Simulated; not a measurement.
# Timings for HfH3Se3F: PBE, CCSD(T) and more

HfH3Se3F has 8 atoms, and is taken here with a charge of +1 and with spin multiplicity 2. A run at the CCSD(T)/def2-TZVPP level (273 basis functions) finished in 65 s, on one NVIDIA H100 GPU and 2 threads of an AMD EPYC 7R13 (Zen 3). Every run below took under five minutes.

Neighbour distances: Hf–Se 2.57 Å, Hf–F 1.88 Å, Se–H 1.47 Å. Single points, computed with an electronic-structure code. Settings: unrestricted; core potential. Each run used one NVIDIA H100 GPU and 2 threads of an AMD EPYC 7R13 (Zen 3).

| Method | Basis | Energy (hartree) | Correlation energy (hartree) | Wall time | Notes |
| --- | --- | --- | --- | --- | --- |
| PBE-D4 | def2-TZVPP (273 functions) | −7353.14897 | – | 12 s |  |
| r²SCAN-D4 | def2-TZVPP (273 functions) | −7354.24492 | – | 12 s |  |
| B3LYP-D4 | def2-TZVPP (273 functions) | −7354.42268 | – | 11 s |  |
| PBE0-D4 | def2-TZVPP (273 functions) | −7353.32906 | – | 7.0 s |  |
| ωB97M-V | def2-TZVPP (273 functions) | −7353.75260 | – | 17 s |  |
| B2PLYP | def2-TZVPP (273 functions) | −7352.98807 | – | 16 s | 28 frozen orbitals |
| MP2 | def2-QZVPP (495 functions) | −7350.65646 | −2.34269 | 26 s | 28 frozen orbitals |
| CCSD(T) | def2-TZVPP (273 functions) | −7349.60607 | −1.43987 | 65 s | 28 frozen orbitals |

No ratio to PBE-D4/def2-TZVPP is drawn for the higher levels, because of different settings or searches for a lower state. A busy host probably lengthened several of these runs.

The CCSD(T)/def2-TZVPP run was launched with `dft run in.yaml --threads 2 --pin off --events-out ev --progress --plain --max-ram 32768MiB --backend cuda --devices 0, --max-vram 18GiB`.

Times are wall-clock times, each measured once on a host shared with other jobs, which makes it rough. Other jobs may have used the GPU too. The program was a development build of December 2026, and later builds may differ in speed. Unless noted, its times include a search for a lower state from other starts. Results belong to these settings; their convergence is not shown here.
